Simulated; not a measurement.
# Timings for C3H3O: PBE, CCSD(T) and more

C3H3O (SMILES [C-]#COC) has 7 atoms, and is taken here with a charge of −1 and with spin multiplicity 1. A run at the CCSD(T)/def2-TZVPPD level (202 basis functions) needed 2.0 min, on 2 threads of an Arm Neoverse N1.

Neighbour distances: C–O 1.34 to 1.40 Å, C–C 1.24 Å, C–H 1.10 Å. Single points, run with an electronic-structure code. Settings: def2-TZVPPD (202 functions). Each one ran with 2 threads of an Arm Neoverse N1.

| Method | Energy (hartree) | Correlation energy (hartree) | HOMO–LUMO gap (eV) | Wall time | Notes |
| --- | --- | --- | --- | --- | --- |
| PBE-D4 | −191.07544 | – | – | 3.4 s |  |
| r²SCAN-D4 | −191.19116 | – | – | 7.0 s |  |
| B3LYP-D4 | −191.31608 | – | – | 5.5 s |  |
| PBE0-D4 | −191.07694 | – | 3.90 | 4.4 s |  |
| ωB97M-V | −191.23274 | – | – | 15 s |  |
| CCSD(T) | −190.91909 | −0.77380 | – | 2.0 min | 4 frozen orbitals |

At the same numerical settings on the same kind of machine, r²SCAN-D4 took about 2.1 times as long as PBE-D4, ωB97M-V about 4.3 times and CCSD(T) about 36 times.

The CCSD(T) run was launched with `dft run in.yaml --threads 2 --pin off --events-out ev --progress --plain --max-ram 4352MiB`.

Each time is the wall time of a single run on a shared host, where other jobs can slow it. The program was a development build of December 2026, and later builds may differ in speed. Unless noted, its times include a search for a lower state from other starts. The results hold for the settings shown, and need not be converged.
